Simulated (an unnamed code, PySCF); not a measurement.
# The cost of calculations on C6H9PSi

C6H9PSi (SMILES [SiH3]Pc1ccccc1) has 17 atoms, and is taken here as neutral and with spin multiplicity 1. A run at the CCSD(T)/def2-SVP level (165 basis functions) finished in 38 s in the unnamed code, on 4 threads of an Arm Neoverse V2.

Neighbour distances include: Si–P 2.28 Å, C–P 1.85 Å, C–C 1.40 to 1.41 Å, P–H 1.43 Å. Single points, run with the unnamed code. Each one ran with 4 threads of an Arm Neoverse V2.
- MP2 (def2-TZVPP, 396 functions; 16 frozen orbitals): 13 s; energy −863.44816 hartree, correlation energy −1.22940 hartree
- CCSD(T) (def2-SVP, 165 functions; 16 frozen orbitals): 38 s; energy −862.87007 hartree, correlation energy −1.12071 hartree

No ratio is drawn from the two times, since the runs differ in settings.

Another geometry was used too. Neighbour distances include: Si–P 2.24 Å, C–P 1.82 Å, C–C 1.38 to 1.39 Å, P–H 1.39 Å. NMR calculation with field gradients, computed with PySCF 2.14.0 (with in-house routines). Settings: pcSseg-1 (195 functions); density fitting; PBE0. Result: mean C shielding 50.8 ppm, mean H shielding 25.77 ppm, HOMO–LUMO gap 6.04 eV.

Neighbour distances include: Si–P 2.24 Å, C–P 1.82 Å, C–C 1.38 to 1.39 Å, P–H 1.39 Å. Single point, run with the unnamed code. Settings: def2-SVP (165 functions); no search from other starts. r²SCAN-D4 took 2.1 s on 4 threads of an Arm Neoverse V2. Result: energy −864.33698 hartree.

The CCSD(T)/def2-SVP run was launched with `dft run input.yaml --threads 4 --pin off --max-ram 7830MiB --events-out events.jsonl --progress --plain --runs-dir runs`.

Times are wall-clock times, each measured once on a host shared with other jobs, which makes it rough. The unnamed code was a development build of December 2026, and later builds may differ in speed. Unless noted, its times include a search for a lower state from other starts. Results belong to these settings; their convergence is not shown here.
